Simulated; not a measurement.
C3H3NS at 10 levels of theory: results, times and hardware

C3H3NS (SMILES C#CS.C#N) has 8 atoms, and is taken here as neutral and with spin multiplicity 1. A run at the CCSD(T)/pcseg-1 level (89 basis functions) finished in 7.8 s, on 1 thread of an Intel Xeon at 2.7 GHz. Every run below took under ten seconds.

Neighbour distances include: C–S 1.70 Å, C–N 1.14 Å, C–C 1.20 Å, S–H 1.34 Å. No bond of normal length joins C2H2S and CHN, which come within 2.25 Å. Single points, computed with an electronic-structure code. Settings: pcseg-1 (89 functions). Hardware for each run: 1 thread of an Intel Xeon at 2.7 GHz.

Method         Energy (hartree)  Correlation energy (hartree)  Wall time  Notes
PBE-D3(BJ)     −568.52135        –                             1.3 s
PBEsol-D3(BJ)  −567.17573        –                             1.4 s
B97M-V         −568.76675        –                             5.4 s
r²SCAN         −568.75577        –                             3.3 s
HF             −567.15383        –                             1.6 s
B3LYP-D4       −568.93149        –                             1.9 s
ωB97M-V        −568.80733        –                             6.6 s
ωB97X          −568.84349        –                             4.8 s
RPA@PBE        −568.15623        −1.03727                      2.8 s      9 frozen orbitals
CCSD(T)        −567.87968        −0.72586                      7.8 s      9 frozen orbitals

With matching settings and hardware, r²SCAN took about 2.6 times as long as PBE-D3(BJ), ωB97M-V about 5.2 times and RPA@PBE about 2.2 times. No ratio to PBE-D3(BJ) is drawn for CCSD(T), since the runs differ in settings.

The CCSD(T) run was launched with:
    dft run run.yaml --threads 1 --pin off --max-ram 2610MiB --events-out events.jsonl --progress --plain --runs-dir runs

Times are wall-clock times, each measured once on a shared host, where other jobs can slow it. The times of the program are those of a development build of December 2026. Unless noted, its times include a search for a lower state from other starts. Results belong to these settings; their convergence is not shown here.
